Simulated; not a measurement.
What PBEsol and r²SCAN cost for PbGeH6

The system is a crystal of composition PbGeH6. A relaxation of cell and atoms at the r²SCAN+rVV10 level (8 atoms, 6×6×6 k mesh) needed 14 s, on 4 threads of an Arm Neoverse V2. Every run below took under five minutes.

Starting cell: 8 atoms, space group Pm-3, edges of 4.322 Å, angles of 90°, 10.09 Å³ per atom. Relaxation of cell and atoms, computed with an electronic-structure code. Settings: plane waves to 500 eV with PAW; a 6×6×6 k mesh; no spin polarisation. r²SCAN+rVV10 took 14 s on 4 threads of an Arm Neoverse V2. Result: relaxed volume 10.87 Å³/atom, no gap.

Starting cell: 8 atoms, space group P1, edges of 4.375, 4.302 and 4.379 Å, angles of 89.7°, 89.6° and 90.7°, 10.30 Å³ per atom. Relaxation of cell and atoms, computed with an electronic-structure code. Settings: plane waves to 420 eV with PAW; a 4×4×4 k mesh; no spin polarisation. PBEsol took 3.3 min on 4 threads of an Arm Neoverse V2. Result: relaxed volume 16.53 Å³/atom, gap 0.20 eV.

The r²SCAN+rVV10 run was launched with:
    dft run input.yaml --threads 4 --pin off --max-ram 4608MiB --backend cpu --events-out ev --progress --plain --runs-dir out

Times are wall-clock times, each measured once on a shared host, where other jobs can slow it. The times of the program are those of a development build of December 2026. Gaps are read on the k mesh, which can miss the band edges. Results belong to these settings; their convergence is not shown here.
